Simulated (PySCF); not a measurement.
C10H10FNOS: results and run times by method

C10H10FNOS (SMILES OCC1CSC(c2ccccc2F)=N1) has 24 atoms, and is taken here as neutral and with spin multiplicity 1. An NMR calculation at the B3LYP/pcSseg-1 level (295 basis functions) took 1.8 min in PySCF, on 1 thread of an Intel Xeon at 2.3 GHz. Every run below took under five minutes.

Neighbour distances include: C–S 1.77 to 1.82 Å, C–F 1.35 Å, C–O 1.40 Å, C–N 1.26 to 1.43 Å. NMR calculations, run with PySCF 2.14.0 (with in-house routines). Settings: pcSseg-1 (295 functions); density fitting. Each run used 1 thread of an Intel Xeon at 2.3 GHz.

Method  Mean C shielding (ppm)  Mean H shielding (ppm)  HOMO–LUMO gap (eV)  Wall time  Notes
PBE     64.9                    26.41                   3.00                2.8 min
B3LYP   62.2                    26.64                   4.58                1.8 min
PBE0    68.5                    26.48                   4.96                2.6 min    also fields on a grid

On like hardware and at like settings, B3LYP took about 0.64 times as long as PBE. A ratio under one can come from fewer iterations or a quieter host. No ratio to PBE is drawn for PBE0, since the runs differ in settings.

Each time is the wall time of a single run on a shared host, where other jobs can slow it. Results belong to these settings; their convergence is not shown here.
